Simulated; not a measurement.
# The cost of calculations on GeSi2NH9

GeSi2NH9 has 13 atoms, and is taken here with a charge of +1 and with spin multiplicity 2. A run at the PBE0-DH/def2-SVPD level (178 basis functions) took 30 s, on 4 threads of an Arm Neoverse V1. Every run below took under a minute.

Neighbour distances include: Ge–Si 2.38 to 2.40 Å, Ge–N 1.86 Å, Ge–H 1.54 Å, Si–H 1.49 Å. Single point with forces, computed with an electronic-structure code. Settings: def2-SVPD (178 functions); unrestricted; scalar-relativistic. PBE0-DH (20 frozen orbitals) took 30 s on 4 threads of an Arm Neoverse V1. Result: energy −2732.87568 hartree.

Another geometry was used too. Neighbour distances include: Ge–Si 2.35 to 2.37 Å, Ge–N 1.85 Å, Ge–H 1.56 Å, Si–H 1.41 to 1.51 Å. The geometry need not be a minimum. Single point, run with an electronic-structure code. Settings: def2-mTZVPP (159 functions); unrestricted. CAM-B3LYP took 8.0 s on 4 threads of an Arm Neoverse V1. Result: energy −2715.95019 hartree.

The PBE0-DH/def2-SVPD run was launched with `dft run in.yaml --threads 4 --pin off --events-out ev --progress --plain --max-ram 10444MiB`.

Each time is the wall time of a single run on a shared host, where other jobs can slow it. The times of the program are those of a development build of December 2026. Unless noted, its times include a search for a lower state from other starts. Results belong to these settings; their convergence is not shown here.
